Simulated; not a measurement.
# The cost of calculations on Ge2SbO4

The system is a crystal of composition Ge2SbO4. A run at the r²SCAN level (7 atoms, 12×12×6 k mesh) finished in 5.2 min, on 1 thread of an Intel Xeon at 2.5 GHz (Skylake/Cascade Lake). Every run below took under ten minutes.

Starting cell: 7 atoms, space group Cm, edges of 6.282, 6.282 and 6.016 Å, angles of 110.5°, 110.5° and 27.1°, 14.43 Å³ per atom. Relaxation of cell and atoms, run with an electronic-structure code. Settings: plane waves to 420 eV with PAW; a 12×12×6 k mesh; no spin polarisation. PBE took 2.1 min on 4 threads of an Intel Xeon at 2.5 GHz (Skylake/Cascade Lake). Result: relaxed volume 14.44 Å³/atom, no gap.

Another cell: 7 atoms, space group Cm, edges of 6.282, 6.282 and 6.017 Å, angles of 110.5°, 110.5° and 27.1°, 14.44 Å³ per atom. Single point with forces and stress, computed with an electronic-structure code. Settings: plane waves to 500 eV with PAW; a 12×12×6 k mesh; no spin polarisation. r²SCAN took 5.2 min on 1 thread of an Intel Xeon at 2.5 GHz (Skylake/Cascade Lake). Result: no gap, pressure −5.9 GPa, largest force 0.620 eV/Å.

The forces show that the atoms are well away from equilibrium.

The r²SCAN run was launched with `dft run input.yaml --threads 1 --pin off --max-ram 2560MiB --backend cpu --events-out ev --progress --plain --runs-dir out`.

Times are wall-clock times, each measured once on a shared host, where other jobs can slow it. The times of the program are those of a development build of December 2026. The results hold for the settings shown, and need not be converged.
